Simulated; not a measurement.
# The cost of calculations on C4H5F5O

C4H5F5O (SMILES FCC(F)C(F)OC(F)F) has 15 atoms, and is taken here as neutral and with spin multiplicity 1. A run at the CCSD(T)/def2-TZVPP level (380 basis functions) finished in 30 s, on one NVIDIA H100 GPU and 4 threads of an AMD EPYC 7R13 (Zen 3). Every run below took under a minute.

Neighbour distances: C–F 1.33 to 1.38 Å, C–O 1.37 to 1.39 Å, C–C 1.51 to 1.52 Å, C–H 1.09 Å. Single points, computed with an electronic-structure code. Hardware for each run: one NVIDIA H100 GPU and 4 threads of an AMD EPYC 7R13 (Zen 3).

| Method | Basis | Energy (hartree) | Correlation energy (hartree) | HOMO–LUMO gap (eV) | Dipole (D) | Wall time | Notes |
| --- | --- | --- | --- | --- | --- | --- | --- |
| LDA | def2-TZVPP (380 functions) | −725.07960 | – | 8.01 | – | 3.7 s |  |
| revPBE-D4 | def2-TZVPP (380 functions) | −729.97288 | – | 8.20 | – | 4.4 s |  |
| B97M-V | def2-TZVPP (380 functions) | −729.98346 | – | 8.99 | – | 6.0 s |  |
| r²SCAN-D4 | def2-TZVPP (380 functions) | −729.85979 | – | 9.00 | 1.59 | 7.5 s | also forces |
| HSE06-D4 | def2-TZVPP (380 functions) | −729.42702 | – | 10.10 | – | 5.5 s |  |
| PBE0-D4 | def2-TZVPP (380 functions) | −729.45921 | – | 10.89 | – | 7.0 s |  |
| ωB97X-V | def2-TZVPP (380 functions) | −729.95618 | – | 15.40 | – | 7.5 s |  |
| PBE-QIDH | def2-TZVPP (380 functions) | −729.35775 | – | – | – | 6.5 s | 10 frozen orbitals |
| MP2 | def2-QZVPP (720 functions) | −729.09081 | −2.30740 | – | – | 8.0 s | 10 frozen orbitals |
| RPA@PBE | def2-TZVPP (380 functions) | −729.87085 | −3.24324 | – | – | 5.5 s | 10 frozen orbitals |
| CCSD(T) | def2-TZVPP (380 functions) | −728.97943 | −2.22736 | – | – | 30 s | 10 frozen orbitals |

No ratio to LDA/def2-TZVPP is drawn for the higher levels, because of different settings or a GPU on a shared host.

The CCSD(T)/def2-TZVPP run was launched with `dft run in.yaml --threads 4 --pin off --events-out ev --progress --plain --max-ram 66560MiB --backend cuda --devices 0, --max-vram 37GiB`.

Times are wall-clock times, each measured once on a host shared with other jobs, which makes it rough. Other jobs may have used the GPU too. The program was a development build of December 2026, and later builds may differ in speed. Unless noted, its times include a search for a lower state from other starts. The results hold for the settings shown, and need not be converged.
